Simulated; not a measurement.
# The cost of calculations on C2H4S

C2H4S has 7 atoms, and is taken here as neutral and with spin multiplicity 1. A run at the CCSD(T)/def2-TZVPP level (160 basis functions) needed 23 s, on 2 threads of an AMD EPYC 9R14 (Zen 4). Every run below took under a minute.

Neighbour distances: C–S 1.82 to 1.86 Å, C–C 1.47 Å, S–H 1.35 Å, C–H 1.09 to 1.10 Å. Single points, run with an electronic-structure code. Settings: def2-TZVPP (160 functions). Each one ran with 2 threads of an AMD EPYC 9R14 (Zen 4).
- PBE-D4: 2.8 s; energy −476.45532 hartree
- r²SCAN-D4: 3.9 s; energy −476.65184 hartree
- B3LYP-D4: 4.0 s; energy −476.75335 hartree
- PBE0-D4: 3.6 s; energy −476.49448 hartree, HOMO–LUMO gap 5.41 eV
- ωB97M-V: 7.0 s; energy −476.66050 hartree
- CCSD(T) (7 frozen orbitals): 23 s; energy −476.07582 hartree, correlation energy −0.57376 hartree

On like hardware and at like settings, r²SCAN-D4 took about 1.4 times as long as PBE-D4, ωB97M-V about 2.5 times and CCSD(T) about 8.3 times.

The CCSD(T) run was launched with `dft run in.yaml --threads 2 --pin off --events-out ev --progress --plain --max-ram 4352MiB`.

Times are wall-clock times, each measured once on a shared host, where other jobs can slow it. The times of the program are those of a development build of December 2026. Unless noted, its times include a search for a lower state from other starts. The results hold for the settings shown, and need not be converged.
